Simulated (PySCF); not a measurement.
# Timings for C6H10OSi2: mPW1PW91 and PBE0

C6H10OSi2 (SMILES [SiH3]O[SiH2]c1ccccc1) has 19 atoms, and is taken here as neutral and with spin multiplicity 1. An NMR calculation at the PBE0/pcSseg-1 level (217 basis functions) finished in 74 s in PySCF, on 1 thread of an Arm Neoverse N1. Every run below took under five minutes.

Neighbour distances include: Si–O 1.65 to 1.66 Å, Si–C 1.87 Å, C–C 1.39 to 1.40 Å, Si–H 1.49 to 1.50 Å. NMR calculations, computed with PySCF 2.14.0 (with in-house routines). Settings: pcSseg-1 (217 functions); density fitting. Hardware for each run: 1 thread of an Arm Neoverse N1.
- PBE0 (continuum solvent, dimethylsulfoxide): 74 s; mean C shielding 47.7 ppm, mean H shielding 24.69 ppm, HOMO–LUMO gap 6.73 eV
- mPW1PW91: 70 s; mean C shielding 47.3 ppm, mean H shielding 24.89 ppm, HOMO–LUMO gap 6.73 eV

No ratio is drawn from the two times, since the runs differ in settings.

Times are wall-clock times, each measured once on a host shared with other jobs, which makes it rough. Results belong to these settings; their convergence is not shown here.
